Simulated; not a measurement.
# The cost of calculations on GeSiH7O7Cl

GeSiH7O7Cl has 17 atoms, and is taken here as neutral and with spin multiplicity 1. A run at the CCSD(T)/def2-TZVPP level took 36 s, on one NVIDIA H100 GPU and 4 threads of an AMD EPYC 7R13 (Zen 3). Every run below took under a minute.

Neighbour distances: Ge–O 1.73 to 1.79 Å, Si–O 1.63 to 1.67 Å, Cl–H 1.32 Å, O–H 0.96 to 0.97 Å. No bond of normal length joins GeSiH6O7 and HCl, which come within 1.71 Å. The geometry comes from a search for a transition state. Single points, computed with an electronic-structure code. Settings: def2-TZVPP. Hardware for each run: one NVIDIA H100 GPU and 4 threads of an AMD EPYC 7R13 (Zen 3).

| Method | Energy (hartree) | Dipole (D) | Wall time | Notes |
| --- | --- | --- | --- | --- |
| LDA | −3348.56674 | 3.47 | 2.4 s | also forces |
| PBE-D4 | −3356.91903 | 3.35 | 2.6 s | also forces |
| B97M-V | −3357.36994 | 3.32 | 3.7 s | also forces |
| r²SCAN-D4 | −3357.80817 | 3.43 | 3.2 s | also forces |
| B3LYP-D4 | −3358.21643 | 3.37 | 2.8 s | also forces |
| PBE0-D4 | −3357.03116 | 3.39 | 2.8 s | also forces |
| ωB97M-V | −3357.81801 | 3.34 | 4.0 s | also forces |
| B2PLYP | −3357.17326 | – | 3.2 s |  |
| MP2 | −3354.81227 | – | 2.3 s |  |
| CCSD(T) | −3354.91848 | – | 36 s |  |

No ratio to PBE-D4 is drawn for the higher levels, because of different settings or a GPU on a shared host.

Times are wall-clock times, each measured once on a host shared with other jobs, which makes it rough. Other jobs may have used the GPU too. The program was a development build of December 2026, and later builds may differ in speed. Unless noted, its times include a search for a lower state from other starts. Results belong to these settings; their convergence is not shown here.
